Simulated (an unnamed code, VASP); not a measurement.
Ga4BiAs3 at 2 levels of theory: results, times and hardware

The system is a crystal of composition Ga4BiAs3. A relaxation of cell and atoms at the r²SCAN+rVV10 level (8 atoms, 6×6×6 k mesh) needed 2.2 h in VASP, with 1 MPI rank on an Intel Xeon (Emerald Rapids).

Starting cell: 8 atoms, space group I4/mmm, edges of 6.710 Å, angles of 131.9°, 131.9° and 70.3°, 20.48 Å³ per atom. Relaxation of cell and atoms, run with VASP 6.6.1. Settings: plane waves to 550 eV with PAW (As, Bi_d, Ga_d); a 6×6×6 k mesh; no spin polarisation. r²SCAN+rVV10 took 2.2 h with 1 MPI rank on an Intel Xeon (Emerald Rapids). Result: relaxed volume 20.59 Å³/atom, no gap.

The time of r²SCAN+rVV10 includes a first relaxation with PBE, which took 37 min.

Starting cell: 8 atoms, space group P1, edges of 6.778, 6.759 and 6.660 Å, angles of 132.2°, 131.9° and 69.4°, 20.68 Å³ per atom. Relaxation of cell and atoms, run with the unnamed code. Settings: plane waves to 420 eV with PAW; a 4×4×4 k mesh; no spin polarisation; PBEsol. Result: relaxed volume 20.69 Å³/atom, no gap.

Each step of the r²SCAN+rVV10 run was launched with:
    mpirun -np 1 vasp_std > vasp.out

Times are wall-clock times, each measured once on a host shared with other jobs, which makes it rough. The results hold for the settings shown, and need not be converged.
